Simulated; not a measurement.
# C6H17GeN at 7 levels of theory: results, times and hardware

C6H17GeN has 25 atoms, and is taken here as neutral and with spin multiplicity 1. A run at the MP2/def2-TZVP level (367 basis functions) needed 16 s, on 4 threads of an Arm Neoverse V1, building on an earlier run.

Neighbour distances include: Ge–N 1.87 Å, Ge–C 1.97 to 1.98 Å, C–N 1.46 Å, C–C 1.53 to 1.54 Å. Single points, run with an electronic-structure code. Settings: no search from other starts. Each run used 4 threads of an Arm Neoverse V1.

| Method | Basis | Energy (hartree) | Correlation energy (hartree) | HOMO–LUMO gap (eV) | Dipole (D) | Wall time | Notes |
| --- | --- | --- | --- | --- | --- | --- | --- |
| PBE-D4 | def2-TZVP (367 functions) | −2370.05807 | – | 4.81 | – | 7.0 s | started from an earlier run |
| revPBE-D4 | def2-TZVP (367 functions) | −2370.57431 | – | 4.85 | – | 7.0 s | started from an earlier run |
| r²SCAN-D4 | def2-TZVP (367 functions) | −2370.58271 | – | 5.71 | – | 13 s | started from an earlier run |
| HF | STO-3G (70 functions) | −2339.91453 | – | 19.03 | – | 0.55 s |  |
| PBE0-D4 | def2-TZVP (367 functions) | −2370.16275 | – | 6.93 | 0.52 | 22 s | started from an earlier run; also forces |
| ωB97M-V | def2-TZVP (367 functions) | −2370.47968 | – | 10.63 | – | 33 s | started from an earlier run |
| MP2 | def2-TZVP (367 functions) | −2368.55544 | −1.50324 | – | – | 16 s | 16 frozen orbitals; started from an earlier run |

No ratio to PBE-D4/def2-TZVP is drawn for the higher levels, because of different settings or a start from an earlier run.

The MP2/def2-TZVP run was launched with `dft run in.yaml --threads 4 --pin off --events-out ev --progress --plain --max-ram 6963MiB`.

Each time is the wall time of a single run on a host shared with other jobs, which makes it rough. The times of the program are those of a development build of December 2026. The results hold for the settings shown, and need not be converged.
